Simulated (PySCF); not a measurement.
# Timings for C6H6O: CAM-B3LYP and PBE0

C6H6O (SMILES C#CC(=C)C(C)=O) has 13 atoms, and is taken here as neutral and with spin multiplicity 1. An NMR calculation at the PBE0/pcSseg-1 level (149 basis functions) needed 10 s in PySCF, on 1 thread of an Arm Neoverse V2. Every run below took under a minute.

Neighbour distances: C–O 1.21 Å, C–C 1.20 to 1.50 Å, C–H 1.05 to 1.09 Å. NMR calculations, computed with PySCF 2.14.0 (with in-house routines). Settings: density fitting. Each run used 1 thread of an Arm Neoverse V2.

| Method | Basis | Mean C shielding (ppm) | Mean H shielding (ppm) | HOMO–LUMO gap (eV) | Wall time |
| --- | --- | --- | --- | --- | --- |
| CAM-B3LYP | pcSseg-0 (75 functions) | 72.6 | 29.00 | 8.04 | 10 s |
| PBE0 | pcSseg-1 (149 functions) | 72.0 | 27.66 | 5.39 | 10 s |

No cost ratio is given, since the runs differ in settings.

Times are wall-clock times, each measured once on a shared host, where other jobs can slow it. The results hold for the settings shown, and need not be converged.
